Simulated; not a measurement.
# C3H2AlO at 2 levels of theory: results, times and hardware

C3H2AlO (SMILES O=c1[c]2[c]1[AlH2-]2) has 7 atoms, and is taken here with a charge of −1 and with spin multiplicity 1. A run at the r²SCAN-D4/def2-SVPD level (123 basis functions) finished in 1.6 s, on 2 threads of an Arm Neoverse V2.

Neighbour distances: Al–C 1.96 Å, C–O 1.23 Å, C–C 1.41 to 1.53 Å, Al–H 1.58 Å. Single points, run with an electronic-structure code. Hardware for each run: 2 threads of an Arm Neoverse V2.
- r²SCAN-D4 (def2-SVPD, 123 functions; no search from other starts): 1.6 s; energy −432.78608 hartree
- HF (STO-3G, 31 functions): 0.10 s; energy −425.91497 hartree

No ratio is drawn from the two times, since the runs differ in settings.

The r²SCAN-D4/def2-SVPD run was launched with `dft run input.yaml --threads 2 --pin off --max-ram 4350MiB --events-out events.jsonl --progress --plain --runs-dir runs`.

Each time is the wall time of a single run on a shared host, where other jobs can slow it. The times of the program are those of a development build of December 2026. Unless noted, its times include a search for a lower state from other starts. The results hold for the settings shown, and need not be converged.
